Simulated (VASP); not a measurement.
# AuCu2: results and run times by method

The system is a crystal of composition AuCu2. A run at the r²SCAN level (3 atoms, 7×7×7 k mesh) took 3.2 min in VASP, with 1 MPI rank on an AMD EPYC (Zen 5).

Cell: 3 atoms, space group R-3m, edges of 3.173, 3.173 and 5.522 Å, angles of 73.3°, 106.7° and 120°, 15.14 Å³ per atom. Single points with forces and stress, run with VASP 6.6.1. Settings: a 7×7×7 k mesh; no spin polarisation. Hardware for each run: 1 MPI rank on an AMD EPYC (Zen 5).

| Method | Basis | Gap (eV) | Pressure (GPa) | Largest force (eV/Å) | Wall time | Notes |
| --- | --- | --- | --- | --- | --- | --- |
| PBEsol | PAW (Au, Cu), 600 eV | none | 56.6 | 7.009 | 60 s | also fields on a grid |
| r²SCAN | PAW (Au, Cu), 660 eV | none | 60.5 | 7.235 | 3.2 min |  |

No cost ratio is given, since the runs differ in settings. The forces show that the atoms are well away from equilibrium. The time of r²SCAN includes a first step with PBE, which took 46 s.

Each step of the r²SCAN run was launched with `mpirun -np 1 vasp_std > vasp.out`.

Each time is the wall time of a single run on a host shared with other jobs, which makes it rough. Results belong to these settings; their convergence is not shown here.
